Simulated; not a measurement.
# How long does r²SCAN take for Li3Pt?

The system is a crystal of composition Li3Pt. A relaxation of cell and atoms at the r²SCAN level (4 atoms, 12×12×12 k mesh) took 32 s, on 1 thread of a virtual AMD Turin (Zen 5).

Starting cell: 4 atoms, space group Pm-3m, edges of 3.817 Å, angles of 90°, 13.90 Å³ per atom. Relaxations of cell and atoms, run with an electronic-structure code. Settings: a 12×12×12 k mesh; no spin polarisation.

| Method | Basis | Relaxed volume (Å³/atom) | Gap (eV) | Wall time | Hardware | Notes |
| --- | --- | --- | --- | --- | --- | --- |
| PBE | PAW, 420 eV | 14.05 | none | 14 s | 1 thread, Arm Neoverse V1 |  |
| r²SCAN | PAW, 500 eV | 13.75 | none | 32 s | 1 thread, virtual AMD Turin (Zen 5) | also fields on a grid |

No ratio is drawn from the two times, since the runs differ in hardware and settings.

The r²SCAN run was launched with `dft run input.yaml --threads 1 --pin off --max-ram 3072MiB --backend cpu --events-out ev --progress --plain --runs-dir out`.

Times are wall-clock times, each measured once on a shared host, where other jobs can slow it. The program was a development build of December 2026, and later builds may differ in speed. The results hold for the settings shown, and need not be converged.
